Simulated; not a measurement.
The cost of calculations on CHCl2Si2

CHCl2Si2 has 6 atoms, and is taken here as neutral and with spin multiplicity 2. A run at the CCSD(T)/def2-SVP level (91 basis functions) finished in 14 s, on 2 threads of an Arm Neoverse V2.

Neighbour distances: Si–Cl 2.10 to 2.52 Å, Si–C 1.77 to 1.81 Å, C–H 1.10 Å. Single points, computed with an electronic-structure code. Settings: unrestricted. Each run used 2 threads of an Arm Neoverse V2.

Method   Basis                       Energy (hartree)  Correlation energy (hartree)  Dipole (D)  Wall time  Notes
PBE0     def2-TZVPD (224 functions)  −1537.56898       –                             1.46        20 s       also forces
MP2      def2-TZVPP (213 functions)  −1536.10639       −0.72923                      –           21 s       21 frozen orbitals
CCSD(T)  def2-SVP (91 functions)     −1535.42751       −0.61584                      –           14 s       21 frozen orbitals

No ratio to PBE0/def2-TZVPD is drawn for MP2/def2-TZVPP or CCSD(T)/def2-SVP, since the runs differ in settings.

The CCSD(T)/def2-SVP run was launched with:
    dft run input.yaml --threads 2 --pin off --max-ram 4350MiB --events-out events.jsonl --progress --plain --runs-dir runs

Times are wall-clock times, each measured once on a shared host, where other jobs can slow it. The times of the program are those of a development build of December 2026. Unless noted, its times include a search for a lower state from other starts. Results belong to these settings; their convergence is not shown here.
